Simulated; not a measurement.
The cost of calculations on KScSe2

The system is a crystal of composition KScSe2. A run at the G₀W₀@PBE level (4 atoms, 4×4×4 k mesh) needed 10 min, on 2 threads of an Arm Neoverse V1.

Cell: 4 atoms, space group R-3m, edges of 7.898 Å, angles of 29.3°, 26.13 Å³ per atom. Single points, run with an electronic-structure code. Settings: no spin polarisation.

Method      Basis        k mesh  Gap (eV)  Pressure (GPa)  Largest force (eV/Å)  Wall time  Hardware                                                Notes
PBE         PAW, 420 eV  8×8×8   1.38      0.7             0.023                 9.9 s      2 threads, Arm Neoverse V1                              also forces, stress, bands on a path and fields on a grid
r²SCAN      PAW, 500 eV  6×6×6   1.75      0.0             0.000                 8.1 s      2 threads, Arm Neoverse V1                              also forces and stress
HSE06       PAW, 420 eV  4×4×4   2.33      0.1             0.061                 66 s       4 threads, Intel Xeon Platinum 8488C (Sapphire Rapids)  also forces, stress, bands on a path and fields on a grid
G₀W₀@HSE06  PAW, 420 eV  4×4×4   3.17      –               –                     18 min     2 threads, Arm Neoverse V1                              393 empty bands; screening to 140 eV; contour deformation
G₀W₀@PBE    PAW, 420 eV  4×4×4   2.86      –               –                     10 min     2 threads, Arm Neoverse V1                              393 empty bands; screening to 140 eV; contour deformation

No ratio to PBE is drawn for the higher levels, since the runs differ in hardware or settings. The 3.17 eV of G₀W₀@HSE06 is a quasiparticle gap; its starting point has 2.33 eV.

Starting cell: 4 atoms, space group R-3m, edges of 7.953 Å, angles of 29.2°, 26.54 Å³ per atom. Relaxations of cell and atoms, run with an electronic-structure code. Settings: a 6×6×6 k mesh; no spin polarisation. Hardware for each run: 2 threads of an Arm Neoverse V1.

Method  Basis        Relaxed volume (Å³/atom)  Gap (eV)  Wall time  Notes
PBEsol  PAW, 420 eV  25.28                     1.25      20 s       also fields on a grid
r²SCAN  PAW, 500 eV  26.13                     1.75      35 s

No ratio is drawn from the two times, since the runs differ in settings.

The G₀W₀@PBE run was launched with:
    dft run input.yaml --threads 2 --pin off --max-ram 3686MiB --backend cpu --events-out ev --progress --plain --runs-dir out

Times are wall-clock times, each measured once on a shared host, where other jobs can slow it. The program was a development build of December 2026, and later builds may differ in speed. Gaps are read on the k mesh, which can miss the band edges. Results belong to these settings; their convergence is not shown here.
